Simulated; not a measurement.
# The cost of calculations on LiSi2H4F

LiSi2H4F has 8 atoms, and is taken here as neutral and with spin multiplicity 1. A run at the r²SCAN-D4/def2-SVP level (79 basis functions) took 5.7 s, on 1 thread of an Intel Xeon at 2.5 GHz (Skylake/Cascade Lake).

Neighbour distances: Si–F 1.64 Å, Li–Si 2.56 Å, Si–H 1.48 Å, Li–H 1.44 Å. Single points, run with an electronic-structure code. Each run used 1 thread of an Intel Xeon at 2.5 GHz (Skylake/Cascade Lake).

| Method | Basis | Energy (hartree) | Wall time | Notes |
| --- | --- | --- | --- | --- |
| r²SCAN-D4 | def2-SVP (79 functions) | −688.21900 | 5.7 s | no search from other starts |
| HF | STO-3G (32 functions) | −678.78445 | 0.84 s |  |

No cost ratio is given, since the runs differ in settings.

The r²SCAN-D4/def2-SVP run was launched with `dft run input.yaml --threads 1 --pin off --max-ram 2610MiB --events-out events.jsonl --progress --plain --runs-dir runs`.

Each time is the wall time of a single run on a shared host, where other jobs can slow it. The program was a development build of December 2026, and later builds may differ in speed. Unless noted, its times include a search for a lower state from other starts. The results hold for the settings shown, and need not be converged.
